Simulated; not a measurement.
# C3H6CuNS2 at 9 levels of theory: results, times and hardware

C3H6CuNS2 has 13 atoms, and is taken here as neutral and with spin multiplicity 1. A run at the CCSD(T)/def2-SVP level (153 basis functions) took 21 s, on 4 threads of an Intel Xeon Platinum 8488C (Sapphire Rapids), building on an earlier run. Every run below took under a minute.

Neighbour distances include: Cu–S 2.21 Å, Cu–N 1.81 Å, C–S 1.61 to 1.83 Å, C–N 1.19 Å. Single points, run with an electronic-structure code. Settings: no search from other starts. Each one ran with 4 threads of an Intel Xeon Platinum 8488C (Sapphire Rapids).

| Method | Basis | Energy (hartree) | Correlation energy (hartree) | HOMO–LUMO gap (eV) | Wall time | Notes |
| --- | --- | --- | --- | --- | --- | --- |
| PBE-D4 | def2-TZVP (279 functions) | −2608.95958 | – | 2.80 | 2.4 s | started from an earlier run |
| revPBE-D4 | def2-TZVP (279 functions) | −2609.49494 | – | 2.81 | 2.4 s | started from an earlier run |
| r²SCAN-D4 | def2-TZVP (279 functions) | −2609.58552 | – | 3.24 | 4.1 s | started from an earlier run |
| HF | def2-TZVP (279 functions) | −2605.67408 | – | 9.74 | 3.8 s | started from an earlier run |
| B3LYP-D4 | 6-31G (101 functions) | −2609.28913 | – | 4.38 | 1.4 s |  |
| PBE0-D4 | def2-TZVP (279 functions) | −2609.02183 | – | 4.74 | 4.5 s | started from an earlier run |
| MP2 | def2-TZVP (279 functions) | −2607.15608 | −1.48198 | – | 5.0 s | 23 frozen orbitals; started from an earlier run |
| RPA@PBE | def2-TZVP (279 functions) | −2607.77348 | −2.22032 | – | 6.5 s | 23 frozen orbitals; started from an earlier run |
| CCSD(T) | def2-SVP (153 functions) | −2606.19398 | −1.22236 | – | 21 s | 23 frozen orbitals; started from an earlier run |

No ratio to PBE-D4/def2-TZVP is drawn for the higher levels, because of different settings or a start from an earlier run.

The CCSD(T)/def2-SVP run was launched with `dft run in.yaml --threads 4 --pin off --events-out ev --progress --plain --max-ram 4787MiB`.

Times are wall-clock times, each measured once on a shared host, where other jobs can slow it. The times of the program are those of a development build of December 2026. The results hold for the settings shown, and need not be converged.
